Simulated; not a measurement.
What r²SCAN and CCSD(T) cost for CHBrSiSn

CHBrSiSn (SMILES Br[Si]1=[Sn]=[CH]1) has 5 atoms, and is taken here as neutral and with spin multiplicity 1. A run at the CCSD(T)/def2-SVP level (95 basis functions) took 9.6 s, on 1 thread of an Intel Xeon Platinum 8259CL (Cascade Lake).

Neighbour distances include: Sn–Si 2.56 Å, Sn–C 2.18 Å, Si–Br 2.26 Å, Si–C 1.74 Å. Single points, computed with an electronic-structure code. Settings: core potential. Each run used 1 thread of an Intel Xeon Platinum 8259CL (Cascade Lake).

Method   Basis                       Energy (hartree)  Correlation energy (hartree)  Wall time  Notes
MP2      def2-TZVPP (185 functions)  −3114.00557       −0.85172                      12 s       19 frozen orbitals
CCSD(T)  def2-SVP (95 functions)     −3113.26938       −0.58670                      9.6 s      19 frozen orbitals

No cost ratio is given, since the runs differ in settings.

Another geometry was used too. Neighbour distances include: Sn–Si 2.55 Å, Sn–C 2.08 Å, Si–Br 2.28 Å, Si–C 1.83 Å. Single point, run with an electronic-structure code. Settings: def2-SVP (95 functions); no search from other starts; core potential. r²SCAN-D4 took 2.6 s on 1 thread of an Intel Xeon Platinum 8259CL (Cascade Lake). Result: energy −3116.22579 hartree.

The CCSD(T)/def2-SVP run was launched with:
    dft run input.yaml --threads 1 --pin off --max-ram 2610MiB --events-out events.jsonl --progress --plain --runs-dir runs

Times are wall-clock times, each measured once on a host shared with other jobs, which makes it rough. The times of the program are those of a development build of December 2026. Unless noted, its times include a search for a lower state from other starts. Results belong to these settings; their convergence is not shown here.
